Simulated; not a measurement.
What PBE and r²SCAN cost for CaPt3

The system is a crystal of composition CaPt3. A run at the r²SCAN level (4 atoms, 10×10×8 k mesh) finished in 40 s, on 1 thread of an Intel Xeon 6975P-C (Granite Rapids). Every run below took under five minutes.

Cell: 4 atoms, space group C2/m, edges of 4.640, 4.640 and 5.151 Å, angles of 97.2°, 97.2° and 120.3°, 23.17 Å³ per atom. Single points with forces and stress, run with an electronic-structure code. Settings: a 10×10×8 k mesh; no spin polarisation. Each one ran with 1 thread of an Intel Xeon 6975P-C (Granite Rapids).

Method  Basis        Gap (eV)  Pressure (GPa)  Largest force (eV/Å)  Wall time  Notes
PBE     PAW, 420 eV  none      0.0             0.008                 77 s       also bands on a path, DOS, Bader charges, populations and fields on a grid
r²SCAN  PAW, 500 eV  none      −2.9            0.022                 40 s

No ratio is drawn from the two times, since the runs differ in settings.

The r²SCAN run was launched with:
    dft run input.yaml --threads 1 --pin off --max-ram 2560MiB --backend cpu --events-out ev --progress --plain --runs-dir out

Times are wall-clock times, each measured once on a shared host, where other jobs can slow it. The program was a development build of December 2026, and later builds may differ in speed. Results belong to these settings; their convergence is not shown here.
